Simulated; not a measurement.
# How long does PBE0 take for Te3?

Te3 has 3 atoms, and is taken here with a charge of −2 and with spin multiplicity 3, which need not be its ground state. A run at the PBE0-D4/def2-TZVPD level (177 basis functions) needed 10 s, on 4 threads of an Arm Neoverse V1. Every run below took under a minute.

Neighbour distances: Te–Te 2.83 Å. Single points, run with an electronic-structure code. Settings: def2-TZVPD (177 functions); unrestricted; no search from other starts; core potential. Each one ran with 4 threads of an Arm Neoverse V1.
- PBE-D4 (started from an earlier run): 4.5 s; energy −804.13073 hartree
- r²SCAN-D4 (started from an earlier run): 23 s; energy −804.45296 hartree
- PBE0-D4: 10 s; energy −804.16822 hartree

No ratio to PBE-D4 is drawn for r²SCAN-D4 or PBE0-D4, because of different settings or a start from an earlier run. The highest filled level lies above zero in at least one run, where the extra charge is then held only by the finite basis.

The PBE0-D4 run was launched with `dft run in.yaml --threads 4 --pin off --events-out ev --progress --plain --max-ram 3916MiB`.

Each time is the wall time of a single run on a shared host, where other jobs can slow it. The times of the program are those of a development build of December 2026. The results hold for the settings shown, and need not be converged.
